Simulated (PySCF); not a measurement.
# EuOCl at 2 levels of theory: results, times and hardware

EuOCl has 3 atoms, and is taken here with a charge of −1 and with spin multiplicity 1. A run at the TPSSh level (63 basis functions) finished in 2.3 s in PySCF, on 2 threads of an Intel Xeon Platinum 8375C (Ice Lake), building on an earlier run. Every run below took under ten seconds.

Neighbour distances: Eu–Cl 2.82 Å, Eu–O 2.01 Å. Single points with forces, computed with PySCF 2.14.0. Settings: Eu lcecp-0-SVP with ECP53, O def2-SVP, Cl def2-SVP (63 functions); density fitting; 7 f electrons in the core, outside the multiplicity; started from an earlier run. Hardware for each run: 2 threads of an Intel Xeon Platinum 8375C (Ice Lake).

| Method | Energy (hartree) | HOMO–LUMO gap (eV) | Wall time |
| --- | --- | --- | --- |
| M06-L | −564.68518 | 1.20 | 2.9 s |
| TPSSh | −564.70403 | 1.45 | 2.3 s |

No ratio is drawn from the two times, because of a start from an earlier run. The highest filled level lies above zero in at least one run, where the extra charge is then held only by the finite basis.

The TPSSh run was launched with `OMP_NUM_THREADS=2 python run.py`.

Each time is the wall time of a single run on a host shared with other jobs, which makes it rough. Results belong to these settings; their convergence is not shown here.
